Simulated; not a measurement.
Timings for Ag6Sb: PBE, RPA@PBE and more

Ag6Sb has 7 atoms, and is taken here with a charge of +1 and with spin multiplicity 1. A run at the RPA@PBE/def2-TZVP level (290 basis functions) finished in 23 s, on 4 threads of an Intel Xeon 6975P-C (Granite Rapids), building on an earlier run. Every run below took under a minute.

Neighbour distances: Ag–Sb 2.66 to 2.94 Å, Ag–Ag 2.66 to 2.89 Å. Single points, run with an electronic-structure code. Settings: def2-TZVP (290 functions); no search from other starts; core potential; started from an earlier run. Each run used 4 threads of an Intel Xeon 6975P-C (Granite Rapids).

Method     Energy (hartree)  Correlation energy (hartree)  HOMO–LUMO gap (eV)  Wall time  Notes
LDA        −1120.36030       –                             0.99                3.1 s
PBE-D4     −1122.31309       –                             1.01                6.5 s      also forces
r²SCAN-D4  −1122.61334       –                             1.15                10 s
HF         −1115.90050       –                             5.74                10 s
PBE0-D4    −1122.19217       –                             2.25                12 s
ωB97X-V    −1121.97890       –                             5.52                25 s
MP2        −1119.21333       −3.31283                      –                   17 s       4 frozen orbitals
RPA@PBE    −1119.98770       −4.25017                      –                   23 s       4 frozen orbitals

No ratio to PBE-D4 is drawn for the higher levels, since the runs differ in settings.

The RPA@PBE run was launched with:
    dft run in.yaml --threads 4 --pin off --events-out ev --progress --plain --max-ram 4787MiB

Each time is the wall time of a single run on a host shared with other jobs, which makes it rough. The times of the program are those of a development build of December 2026. The results hold for the settings shown, and need not be converged.
